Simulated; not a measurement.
# How long does CCSD(T) take for CH2AlClS?

CH2AlClS (SMILES [Cl][Al]1[CH2][S]1) has 6 atoms, and is taken here as neutral and with spin multiplicity 1. A run at the CCSD(T)/def2-TZVPP level (185 basis functions) took 29 s, on 2 threads of an Arm Neoverse V2. Every run below took under a minute.

Neighbour distances include: Al–Cl 2.07 Å, Al–S 2.10 Å, C–S 1.93 Å, Al–C 1.90 Å. Single points, run with an electronic-structure code. Each one ran with 2 threads of an Arm Neoverse V2.

| Method | Basis | Energy (hartree) | Correlation energy (hartree) | HOMO–LUMO gap (eV) | Dipole (D) | Wall time | Notes |
| --- | --- | --- | --- | --- | --- | --- | --- |
| LDA | def2-TZVPP (185 functions) | −1135.97857 | – | 3.56 | – | 1.1 s |  |
| revPBE-D4 | def2-TZVPP (185 functions) | −1140.04298 | – | 3.76 | – | 1.9 s |  |
| B97M-V | def2-TZVPP (185 functions) | −1139.97472 | – | 4.22 | – | 9.0 s |  |
| r²SCAN-D4 | def2-TZVPP (185 functions) | −1140.14541 | – | 4.26 | 1.69 | 4.7 s | also forces |
| HSE06-D4 | def2-TZVPP (185 functions) | −1139.77944 | – | 4.89 | – | 2.9 s |  |
| LC-ωPBE | def2-TZVPP (185 functions) | −1139.89289 | – | 10.51 | – | 2.1 s |  |
| PBE0-D4 | def2-TZVPP (185 functions) | −1139.80279 | – | 5.67 | – | 2.5 s |  |
| PBE-QIDH | def2-TZVPP (185 functions) | −1139.53441 | – | – | – | 4.2 s | 16 frozen orbitals |
| MP2 | def2-QZVPP (327 functions) | −1138.77638 | −0.64700 | – | – | 11 s | 16 frozen orbitals |
| RPA@PBE | def2-TZVPP (185 functions) | −1139.04225 | −0.99174 | – | – | 3.5 s | 16 frozen orbitals |
| CCSD(T) | def2-TZVPP (185 functions) | −1138.76371 | −0.66636 | – | – | 29 s | 16 frozen orbitals |

At the same numerical settings on the same kind of machine, PBE-QIDH/def2-TZVPP took about 3.8 times as long as LDA/def2-TZVPP, RPA@PBE/def2-TZVPP about 3.2 times and CCSD(T)/def2-TZVPP about 26 times. No ratio to LDA/def2-TZVPP is drawn for r²SCAN-D4/def2-TZVPP or MP2/def2-QZVPP, since the runs differ in settings.

The CCSD(T)/def2-TZVPP run was launched with `dft run in.yaml --threads 2 --pin off --events-out ev --progress --plain --max-ram 4352MiB`.

Times are wall-clock times, each measured once on a host shared with other jobs, which makes it rough. The program was a development build of December 2026, and later builds may differ in speed. Unless noted, its times include a search for a lower state from other starts. Results belong to these settings; their convergence is not shown here.
